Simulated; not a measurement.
# Timings for GaSiH2BrClF: r²SCAN, CCSD(T) and more

GaSiH2BrClF (SMILES F[SiH2][Ga]([Cl])[Br]) has 7 atoms, and is taken here as neutral and with spin multiplicity 1. A run at the CCSD(T)/def2-SVP level (124 basis functions) needed 12 s, on 2 threads of an Intel Xeon 6975P-C (Granite Rapids). Every run below took under a minute.

Neighbour distances include: Ga–Br 2.31 Å, Ga–Cl 2.16 Å, Ga–Si 2.41 Å, Si–F 1.63 Å. Single points, computed with an electronic-structure code. Each run used 2 threads of an Intel Xeon 6975P-C (Granite Rapids).
- PBE0 (def2-TZVPD, 258 functions; also forces): 9.9 s; energy −5349.08151 hartree, HOMO–LUMO gap 6.03 eV, dipole 2.33 D
- MP2 (def2-TZVPP, 239 functions; 29 frozen orbitals): 5.7 s; energy −5346.00749 hartree, correlation energy −1.04246 hartree
- CCSD(T) (def2-SVP, 124 functions; 29 frozen orbitals): 12 s; energy −5344.89079 hartree, correlation energy −0.88528 hartree

No ratio to PBE0/def2-TZVPD is drawn for MP2/def2-TZVPP or CCSD(T)/def2-SVP, since the runs differ in settings.

Another geometry was used too. Neighbour distances include: Ga–Br 2.33 Å, Ga–Cl 2.11 Å, Ga–Si 2.42 Å, Si–F 1.61 Å. Single point, run with an electronic-structure code. Settings: def2-SVP (124 functions); no search from other starts. r²SCAN-D4 took 1.4 s on 2 threads of an Intel Xeon 6975P-C (Granite Rapids). Result: energy −5348.93577 hartree, HOMO–LUMO gap 4.34 eV.

The CCSD(T)/def2-SVP run was launched with `dft run input.yaml --threads 2 --pin off --max-ram 4350MiB --events-out events.jsonl --progress --plain --runs-dir runs`.

Each time is the wall time of a single run on a shared host, where other jobs can slow it. The times of the program are those of a development build of December 2026. Unless noted, its times include a search for a lower state from other starts. Results belong to these settings; their convergence is not shown here.
